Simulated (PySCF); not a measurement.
# What PBE and PBE0 cost for C5H4BrS

C5H4BrS (SMILES Brc1ccc[s+]c1) has 11 atoms, and is taken here with a charge of +1 and with spin multiplicity 1. An NMR calculation at the PBE0/pcSseg-1 level (170 basis functions) took 24 s in PySCF, on 1 thread of an Intel Xeon Platinum 8488C (Sapphire Rapids). Every run below took under a minute.

Neighbour distances: C–Br 1.89 Å, C–S 1.69 Å, C–C 1.38 to 1.40 Å, C–H 1.08 Å. NMR calculations, computed with PySCF 2.14.0 (with in-house routines). Settings: density fitting. Hardware for each run: 1 thread of an Intel Xeon Platinum 8488C (Sapphire Rapids).

| Method | Basis | Mean C shielding (ppm) | Mean H shielding (ppm) | HOMO–LUMO gap (eV) | Wall time | Notes |
| --- | --- | --- | --- | --- | --- | --- |
| PBE | 6-31G* (128 functions) | 48.3 | 23.07 | 2.72 | 19 s | continuum solvent, benzene; also field gradients and a triplet excitation |
| PBE0 | pcSseg-1 (170 functions) | 26.1 | 22.13 | 4.29 | 24 s |  |

No cost ratio is given, since the runs differ in settings.

Each time is the wall time of a single run on a shared host, where other jobs can slow it. The results hold for the settings shown, and need not be converged.
